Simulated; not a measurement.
# Timings for CH5GeNO: r²SCAN, CCSD(T) and more

CH5GeNO (SMILES N[CH2][Ge][OH]) has 9 atoms, and is taken here as neutral and with spin multiplicity 1. A run at the CCSD(T)/def2-SVP level (99 basis functions) took 7.5 s, on 2 threads of an Arm Neoverse V2. Every run below took under ten seconds.

Neighbour distances include: Ge–O 1.77 Å, Ge–C 2.06 Å, C–N 1.46 Å, O–H 0.99 Å. Single points, run with an electronic-structure code. Each one ran with 2 threads of an Arm Neoverse V2.

| Method | Basis | Energy (hartree) | Correlation energy (hartree) | Wall time | Notes |
| --- | --- | --- | --- | --- | --- |
| MP2 | def2-TZVPP (211 functions) | −2246.39722 | −0.87479 | 4.2 s | 12 frozen orbitals |
| CCSD(T) | def2-SVP (99 functions) | −2245.82177 | −0.77138 | 7.5 s | 12 frozen orbitals |

No cost ratio is given, since the runs differ in settings.

Another geometry was used too. Neighbour distances include: Ge–O 1.77 Å, Ge–C 2.08 Å, C–N 1.46 Å, O–H 0.96 Å. Single point, run with an electronic-structure code. Settings: def2-SVP (99 functions); no search from other starts. r²SCAN-D4 took 1.6 s on 2 threads of an Arm Neoverse V2. Result: energy −2247.58762 hartree, HOMO–LUMO gap 2.54 eV.

The CCSD(T)/def2-SVP run was launched with `dft run input.yaml --threads 2 --pin off --max-ram 5220MiB --events-out events.jsonl --progress --plain --runs-dir runs`.

Each time is the wall time of a single run on a shared host, where other jobs can slow it. The times of the program are those of a development build of December 2026. Unless noted, its times include a search for a lower state from other starts. The results hold for the settings shown, and need not be converged.
